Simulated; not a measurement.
# AlSiNH6Cl at 2 levels of theory: results, times and hardware

AlSiNH6Cl (SMILES [NH3+][AlH-]([SiH2+])[Cl]) has 10 atoms, and is taken here with a charge of +1 and with spin multiplicity 1. A run at the r²SCAN-D4/def2-SVP level (98 basis functions) needed 0.99 s, on 2 threads of an Intel Xeon 6975P-C (Granite Rapids).

Neighbour distances include: Al–Cl 2.01 Å, Al–Si 2.53 Å, Al–N 2.05 Å, Si–H 1.47 to 1.48 Å. Single points, computed with an electronic-structure code. Each one ran with 2 threads of an Intel Xeon 6975P-C (Granite Rapids).
- r²SCAN-D4 (def2-SVP, 98 functions; no search from other starts): 0.99 s; energy −1049.81100 hartree, HOMO–LUMO gap 2.33 eV
- HF (STO-3G, 38 functions): 0.10 s; energy −1036.38608 hartree

No cost ratio is given, since the runs differ in settings.

The r²SCAN-D4/def2-SVP run was launched with `dft run input.yaml --threads 2 --pin off --max-ram 4350MiB --events-out events.jsonl --progress --plain --runs-dir runs`.

Times are wall-clock times, each measured once on a host shared with other jobs, which makes it rough. The times of the program are those of a development build of December 2026. Unless noted, its times include a search for a lower state from other starts. The results hold for the settings shown, and need not be converged.
